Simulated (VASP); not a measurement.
# What PBE and r²SCAN cost for Mg8Si4O16

The system is a slab of composition Mg8Si4O16. A run at the r²SCAN level (28 atoms, 4×3×1 k mesh) needed 56 min in VASP, with 1 MPI rank on an Intel Xeon.

Cell: 28 atoms, edges of 4.756, 5.980 and 26.648 Å, angles of 90°. Single points with forces and stress, computed with VASP 6.6.1. Settings: a 4×3×1 k mesh; no spin polarisation.
- LDA (plane waves to 520 eV with PAW (Mg, O, Si)): 20 min with 1 MPI rank on an AMD EPYC (Zen 5); gap 1.96 eV, largest force 3.849 eV/Å
- PBE (plane waves to 520 eV with PAW (Mg, O, Si)): 21 min with 1 MPI rank on an AMD EPYC (Zen 5); gap 1.84 eV, largest force 3.414 eV/Å
- r²SCAN (plane waves to 580 eV with PAW (Mg, O, Si); also fields on a grid): 56 min with 1 MPI rank on an Intel Xeon; gap 2.44 eV, largest force 3.788 eV/Å

No ratio to PBE is drawn for r²SCAN, since the runs differ in hardware and settings. The forces show that the atoms are well away from equilibrium. The time of r²SCAN includes a first step with PBE, which took 21 min.

Each step of the r²SCAN run was launched with `mpirun -np 1 vasp_std > vasp.out`.

Each time is the wall time of a single run on a host shared with other jobs, which makes it rough. Gaps lie between the cell's highest filled and lowest empty level on the k mesh. Results belong to these settings; their convergence is not shown here.
